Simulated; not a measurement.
# In4BiP3: results and run times by method

The system is a crystal of composition In4BiP3. A run at the r²SCAN level (8 atoms, 8×8×8 k mesh) took 1.8 min, on 2 threads of an Arm Neoverse V1. Every run below took under five minutes.

Cell: 8 atoms, space group R3m, edges of 14.434 Å, angles of 17.2°, 28.62 Å³ per atom. Single points with forces, stress and bands on a path, run with an electronic-structure code. Settings: an 8×8×8 k mesh; no spin polarisation. Each one ran with 2 threads of an Arm Neoverse V1.

| Method | Basis | Gap (eV) | Pressure (GPa) | Largest force (eV/Å) | Wall time |
| --- | --- | --- | --- | --- | --- |
| PBE | PAW, 420 eV | none | 1.6 | 0.102 | 45 s |
| r²SCAN | PAW, 500 eV | 0.09 | −0.1 | 0.095 | 1.8 min |

No ratio is drawn from the two times, since the runs differ in settings.

The r²SCAN run was launched with `dft run input.yaml --threads 2 --pin off --max-ram 3686MiB --backend cpu --events-out ev --progress --plain --runs-dir out`.

Each time is the wall time of a single run on a shared host, where other jobs can slow it. The times of the program are those of a development build of December 2026. Gaps are read on the k mesh, which can miss the band edges. The results hold for the settings shown, and need not be converged.
